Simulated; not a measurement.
# Timings for Pd4ZnF3: PBE and r²SCAN

The system is a crystal of composition Pd4ZnF3. A run at the r²SCAN level (8 atoms, 12×12×2 k mesh) needed 73 s, on 1 thread of an Intel Xeon 6975P-C (Granite Rapids). Every run below took under five minutes.

Cell: 8 atoms, space group P-3m1, edges of 2.859, 2.859 and 15.116 Å, angles of 90°, 90° and 120°, 13.37 Å³ per atom. Single points with forces, stress and populations, computed with an electronic-structure code. Settings: a 12×12×2 k mesh; spin-polarised. Each run used 1 thread of an Intel Xeon 6975P-C (Granite Rapids).
- PBE (plane waves to 420 eV with PAW): 50 s; no gap, pressure 0.1 GPa, largest force 0.014 eV/Å, net moment 2.04 μB
- r²SCAN (plane waves to 500 eV with PAW): 73 s; no gap, pressure −5.0 GPa, largest force 0.101 eV/Å, net moment 2.08 μB

No ratio is drawn from the two times, since the runs differ in settings.

The r²SCAN run was launched with `dft run input.yaml --threads 1 --pin off --max-ram 2560MiB --backend cpu --events-out ev --progress --plain --runs-dir out`.

Each time is the wall time of a single run on a host shared with other jobs, which makes it rough. The program was a development build of December 2026, and later builds may differ in speed. With spin, its times can include a search for a lower state. Some runs may not have reached the lowest state. The results hold for the settings shown, and need not be converged.
